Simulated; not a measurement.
# C3H8S2: results and run times by method

C3H8S2 has 13 atoms, and is taken here with a charge of +1 and with spin multiplicity 2. A run at the B3LYP/aug-cc-pVTZ level (422 basis functions) finished in 54 s, on 4 threads of an Arm Neoverse V2. Every run below took under a minute.

Neighbour distances include: S–S 2.04 Å, C–S 1.83 Å, C–C 1.51 to 1.52 Å, S–H 1.35 Å. Single points, run with an electronic-structure code. Hardware for each run: 4 threads of an Arm Neoverse V2.

| Method | Basis | Energy (hartree) | Wall time | Notes |
| --- | --- | --- | --- | --- |
| wPBEh | def2-TZVP (215 functions) | −914.88949 | 11 s | unrestricted; also forces |
| B3LYP | aug-cc-pVTZ (422 functions) | −915.31757 | 54 s | unrestricted |
| r²SCAN0 | def2-mTZVP (125 functions) | −915.07917 | 9.0 s | restricted open-shell; also forces |

No ratio to wPBEh/def2-TZVP is drawn for B3LYP/aug-cc-pVTZ or r²SCAN0/def2-mTZVP, since the runs differ in settings.

The B3LYP/aug-cc-pVTZ run was launched with `dft run in.yaml --threads 4 --pin off --events-out ev --progress --plain --max-ram 10444MiB`.

Times are wall-clock times, each measured once on a shared host, where other jobs can slow it. The times of the program are those of a development build of December 2026. Unless noted, its times include a search for a lower state from other starts. The results hold for the settings shown, and need not be converged.
